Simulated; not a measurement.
# How long does HSE06 take for NbW23HSe48?

The system is a supercell of composition NbW23HSe48 with a charge of −1 per cell. A run at the HSE06 level (73 atoms, 1×1×1 shifted k mesh) needed 2.3 min, on one NVIDIA H100 GPU and 4 threads of an AMD EPYC 7R13 (Zen 3), building on an earlier run. Every run below took under five minutes.

Cell: 73 atoms, edges of 11.258, 11.258 and 12.826 Å, angles of 90°, 90° and 120°, 19.29 Å³ per atom. Single points with forces, computed with an electronic-structure code. Settings: spin-polarised; total moment held. Each one ran with one NVIDIA H100 GPU and 4 threads of an AMD EPYC 7R13 (Zen 3).

| Method | Basis | k mesh | Gap (eV) | Largest force (eV/Å) | Net moment (μB) | Wall time | Notes |
| --- | --- | --- | --- | --- | --- | --- | --- |
| PBE | PAW (an earlier set), 420 eV | 2×2×2 shifted | 0.15 | 0.116 | 1.00 | 44 s | started from an earlier run; also populations, field gradients and analysis of states |
| r²SCAN | PAW (an earlier set), 500 eV | 2×2×2 shifted | 0.37 | 0.361 | 1.00 | 22 s |  |
| HSE06 | PAW (an earlier set), 420 eV | 1×1×1 shifted | – | 0.564 | – | 2.3 min | started from an earlier run; also populations, field gradients and analysis of states |

No ratio to PBE is drawn for r²SCAN or HSE06, since the runs differ in settings. At one k point in this cell, the results of HSE06 may be off.

Times are wall-clock times, each measured once on a shared host, where other jobs can slow it. Other jobs may have used the GPU too. The program was a development build of December 2026, and later builds may differ in speed. With spin, its times can include a search for a lower state. Gaps lie between the cell's highest filled and lowest empty level on the k mesh. The results hold for the settings shown, and need not be converged.
